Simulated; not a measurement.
# C3H3LiO at 3 levels of theory: results, times and hardware

C3H3LiO (SMILES [Li][O]C=C=C) has 8 atoms, and is taken here as neutral and with spin multiplicity 1. A run at the CCSD(T)/def2-TZVP level (156 basis functions) took 40 s, on 2 threads of an Intel Xeon at 2.5 GHz (Skylake/Cascade Lake). Every run below took under a minute.

Neighbour distances: C–O 1.34 Å, C–C 1.30 to 1.31 Å, Li–O 1.55 Å, C–H 1.08 to 1.09 Å. Single points, computed with an electronic-structure code. Each run used 2 threads of an Intel Xeon at 2.5 GHz (Skylake/Cascade Lake).

| Method | Basis | Energy (hartree) | HOMO–LUMO gap (eV) | Wall time | Notes |
| --- | --- | --- | --- | --- | --- |
| r²SCAN-D4 | def2-SVP (80 functions) | −198.57094 | 2.85 | 2.7 s | no search from other starts |
| HF | STO-3G (28 functions) | −195.06289 | – | 0.65 s |  |

No ratio is drawn from the two times, since the runs differ in settings.

Another geometry was used too. Neighbour distances: C–O 1.32 Å, C–C 1.31 to 1.33 Å, Li–O 1.59 Å, C–H 1.10 to 1.11 Å. Single point, computed with an electronic-structure code. Settings: def2-TZVP (156 functions). CCSD(T) (4 frozen orbitals) took 40 s on 2 threads of an Intel Xeon at 2.5 GHz (Skylake/Cascade Lake). Result: energy −198.49446 hartree, correlation energy −0.79726 hartree.

The CCSD(T)/def2-TZVP run was launched with `dft run input.yaml --threads 2 --pin off --max-ram 4350MiB --events-out events.jsonl --progress --plain --runs-dir runs`.

Times are wall-clock times, each measured once on a shared host, where other jobs can slow it. The times of the program are those of a development build of December 2026. Unless noted, its times include a search for a lower state from other starts. Results belong to these settings; their convergence is not shown here.
